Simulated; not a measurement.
# What PBEsol and r²SCAN cost for Ta2Tl4S11

The system is a periodic cell of composition Ta2Tl4S11. A run at the r²SCAN level (34 atoms, 4×4×3 k mesh) took 4.0 min, on 4 threads of an Arm Neoverse V2. Every run below took under five minutes.

Cell: 34 atoms, space group P-1, edges of 8.002, 9.017 and 13.319 Å, angles of 72.1°, 89.2° and 85.3°, 26.81 Å³ per atom. Single points with forces, stress, populations and field gradients, run with an electronic-structure code. Settings: a 4×4×3 k mesh; no spin polarisation. Each one ran with 4 threads of an Arm Neoverse V2.
- PBEsol (plane waves to 420 eV with PAW; also fields on a grid): 2.5 min; gap 1.41 eV, pressure −1.8 GPa, largest force 0.270 eV/Å
- r²SCAN (plane waves to 500 eV with PAW): 4.0 min; gap 1.68 eV, pressure −0.4 GPa, largest force 0.267 eV/Å

No cost ratio is given, since the runs differ in settings.

The r²SCAN run was launched with `dft run input.yaml --threads 4 --pin off --max-ram 8192MiB --backend cpu --events-out ev --progress --plain --runs-dir out`.

Times are wall-clock times, each measured once on a host shared with other jobs, which makes it rough. The program was a development build of December 2026, and later builds may differ in speed. Gaps are read on the k mesh, which can miss the band edges. The results hold for the settings shown, and need not be converged.
